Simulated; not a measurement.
How long does CCSD(T) take for CaI2?

CaI2 has 3 atoms, and is taken here with a charge of +1 and with spin multiplicity 2. A run at the CCSD(T)/def2-TZVPP level (136 basis functions) needed 41 s, on 4 threads of an Arm Neoverse V1, building on an earlier run.

Neighbour distances: I–I 3.36 Å, Ca–I 2.85 Å. Single points, computed with an electronic-structure code. Settings: unrestricted; no search from other starts; core potential; started from an earlier run. Each run used 4 threads of an Arm Neoverse V1.

Method      Basis                       Energy (hartree)  Correlation energy (hartree)  Wall time  Notes
PBE-D4      def2-TZVP (136 functions)   −1272.62563       –                             2.1 s
B97M-V      def2-TZVP (136 functions)   −1272.66478       –                             9.0 s
r²SCAN-D4   def2-TZVP (136 functions)   −1273.06735       –                             4.4 s
LC-ωPBE     def2-TZVP (136 functions)   −1272.77336       –                             3.3 s
r²SCANh-D4  def2-TZVP (136 functions)   −1273.04550       –                             6.5 s
ωB97X-V     def2-TZVP (136 functions)   −1272.74480       –                             9.5 s
MP2         def2-TZVP (136 functions)   −1271.13717       −1.16548                      2.5 s      13 frozen orbitals
RPA@PBE     def2-TZVP (136 functions)   −1271.44271       −1.51270                      4.2 s      13 frozen orbitals
CCSD(T)     def2-TZVPP (136 functions)  −1271.12107       −1.14938                      41 s       13 frozen orbitals

No ratio to PBE-D4/def2-TZVP is drawn for the higher levels, because of different settings or a start from an earlier run.

The CCSD(T)/def2-TZVPP run was launched with:
    dft run in.yaml --threads 4 --pin off --events-out ev --progress --plain --max-ram 3916MiB

Times are wall-clock times, each measured once on a shared host, where other jobs can slow it. The times of the program are those of a development build of December 2026. The results hold for the settings shown, and need not be converged.
